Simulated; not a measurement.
# CH4LiNaSi at 2 levels of theory: results, times and hardware

CH4LiNaSi has 8 atoms, and is taken here as neutral and with spin multiplicity 1. A run at the r²SCAN-D4/def2-SVP level (76 basis functions) needed 3.6 s, on 1 thread of an Arm Neoverse V2. Every run below took under ten seconds.

Neighbour distances include: Si–C 1.90 Å, Li–Si 2.47 Å, Na–Li 2.58 Å, Li–C 2.31 Å. Single points, computed with an electronic-structure code. Each run used 1 thread of an Arm Neoverse V2.

| Method | Basis | Energy (hartree) | Wall time | Notes |
| --- | --- | --- | --- | --- |
| r²SCAN-D4 | def2-SVP (76 functions) | −499.44827 | 3.6 s | no search from other starts |
| HF | STO-3G (32 functions) | −492.47663 | 0.14 s |  |

No ratio is drawn from the two times, since the runs differ in settings.

The r²SCAN-D4/def2-SVP run was launched with `dft run input.yaml --threads 1 --pin off --max-ram 2610MiB --events-out events.jsonl --progress --plain --runs-dir runs`.

Each time is the wall time of a single run on a shared host, where other jobs can slow it. The times of the program are those of a development build of December 2026. Unless noted, its times include a search for a lower state from other starts. Results belong to these settings; their convergence is not shown here.
